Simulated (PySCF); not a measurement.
# The cost of calculations on C4H8N2Si

C4H8N2Si (SMILES N[SiH2]n1cccc1) has 15 atoms, and is taken here as neutral and with spin multiplicity 1. An NMR calculation at the PBE0/pcSseg-1 level (166 basis functions) took 20 s in PySCF, on 1 thread of an AMD EPYC 9R14 (Zen 4). Every run below took under a minute.

Neighbour distances include: Si–N 1.72 to 1.75 Å, C–N 1.37 Å, C–C 1.36 to 1.42 Å, Si–H 1.46 to 1.47 Å. NMR calculations with field gradients, run with PySCF 2.14.0 (with in-house routines). Settings: density fitting.
- B97-D (STO-3G, 47 functions): 6.3 s on 1 thread of an AMD EPYC 9R14 (Zen 4); mean C shielding 135.0 ppm, mean H shielding 29.94 ppm, HOMO–LUMO gap 6.08 eV
- CAM-B3LYP (def2-SVP, 142 functions): 20 s on 1 thread of an Arm Neoverse V1; mean C shielding 79.5 ppm, mean H shielding 27.18 ppm, HOMO–LUMO gap 9.08 eV
- PBE0 (pcSseg-1, 166 functions; also fields on a grid): 20 s on 1 thread of an AMD EPYC 9R14 (Zen 4); mean C shielding 65.2 ppm, mean H shielding 26.82 ppm, HOMO–LUMO gap 6.62 eV

No ratio to B97-D/STO-3G is drawn for CAM-B3LYP/def2-SVP or PBE0/pcSseg-1, since the runs differ in hardware or settings.

Times are wall-clock times, each measured once on a shared host, where other jobs can slow it. Results belong to these settings; their convergence is not shown here.
